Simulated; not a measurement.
# Timings for C3H7BeBr: HF and r²SCAN

C3H7BeBr has 12 atoms, and is taken here as neutral and with spin multiplicity 1. A run at the r²SCAN-D4/def2-SVP level (118 basis functions) needed 2.6 s, on 2 threads of an Arm Neoverse V2. Every run below took under ten seconds.

Neighbour distances include: C–Br 2.13 Å, Be–Br 2.14 Å, C–C 1.51 Å, Be–C 1.72 Å. Single points, computed with an electronic-structure code. Each run used 2 threads of an Arm Neoverse V2.
- r²SCAN-D4 (def2-SVP, 118 functions; no search from other starts): 2.6 s; energy −2706.91394 hartree
- HF (STO-3G, 45 functions): 0.20 s; energy −2675.41790 hartree

No ratio is drawn from the two times, since the runs differ in settings.

The r²SCAN-D4/def2-SVP run was launched with `dft run input.yaml --threads 2 --pin off --max-ram 4350MiB --events-out events.jsonl --progress --plain --runs-dir runs`.

Each time is the wall time of a single run on a host shared with other jobs, which makes it rough. The times of the program are those of a development build of December 2026. Unless noted, its times include a search for a lower state from other starts. Results belong to these settings; their convergence is not shown here.
